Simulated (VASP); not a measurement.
The cost of calculations on RuRh3N4

The system is a crystal of composition RuRh3N4. A run at the r²SCAN level (8 atoms, 8×8×8 k mesh) took 7.7 min in VASP, with 1 MPI rank on an Intel Xeon. Every run below took under ten minutes.

Cell: 8 atoms, space group P-43m, edges of 4.584 Å, angles of 90°, 12.04 Å³ per atom. Single points with forces and stress, computed with VASP 6.6.1. Settings: an 8×8×8 k mesh; no spin polarisation.

Method  Basis                          Gap (eV)  Pressure (GPa)  Largest force (eV/Å)  Wall time  Hardware                      Notes
PBE     PAW (N, Rh_pv, Ru_pv), 600 eV  none      −0.2            0.015                 2.6 min    1 MPI rank, AMD EPYC (Zen 5)
r²SCAN  PAW (N, Rh_pv, Ru_pv), 660 eV  none      −3.4            0.040                 7.7 min    1 MPI rank, Intel Xeon        also fields on a grid

No ratio is drawn from the two times, since the runs differ in hardware and settings. The time of r²SCAN includes a first step with PBE, which took 2.3 min.

Each step of the r²SCAN run was launched with:
    mpirun -np 1 vasp_std > vasp.out

Times are wall-clock times, each measured once on a host shared with other jobs, which makes it rough. The results hold for the settings shown, and need not be converged.
